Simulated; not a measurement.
# How long does CAM-B3LYP take for C4H9Cl2InN2?

C4H9Cl2InN2 has 18 atoms, and is taken here with a charge of +1 and with spin multiplicity 2. A run at the CAM-B3LYP/def2-TZVPP level (446 basis functions) needed 7.0 s, on one NVIDIA H100 GPU and 4 threads of an AMD EPYC 7R13 (Zen 3). Every run below took under ten seconds.

Neighbour distances include: In–Cl 2.32 Å, In–N 2.16 to 2.17 Å, In–C 2.58 Å, C–N 1.32 to 1.44 Å. Single points, computed with an electronic-structure code. Settings: unrestricted; core potential. Hardware for each run: one NVIDIA H100 GPU and 4 threads of an AMD EPYC 7R13 (Zen 3).

| Method | Basis | Energy (hartree) | Wall time | Notes |
| --- | --- | --- | --- | --- |
| CAM-B3LYP | def2-TZVPP (446 functions) | −1377.70784 | 7.0 s |  |
| r²SCAN50-D3(BJ) | def2-TZVP (364 functions) | −1377.57671 | 6.5 s | also forces |

No cost ratio is given, since the runs differ in settings.

The CAM-B3LYP/def2-TZVPP run was launched with `dft run in.yaml --threads 4 --pin off --events-out ev --progress --plain --max-ram 46080MiB --backend cuda --devices 0, --max-vram 37GiB`.

Each time is the wall time of a single run on a host shared with other jobs, which makes it rough. Other jobs may have used the GPU too. The times of the program are those of a development build of December 2026. Unless noted, its times include a search for a lower state from other starts. The results hold for the settings shown, and need not be converged.
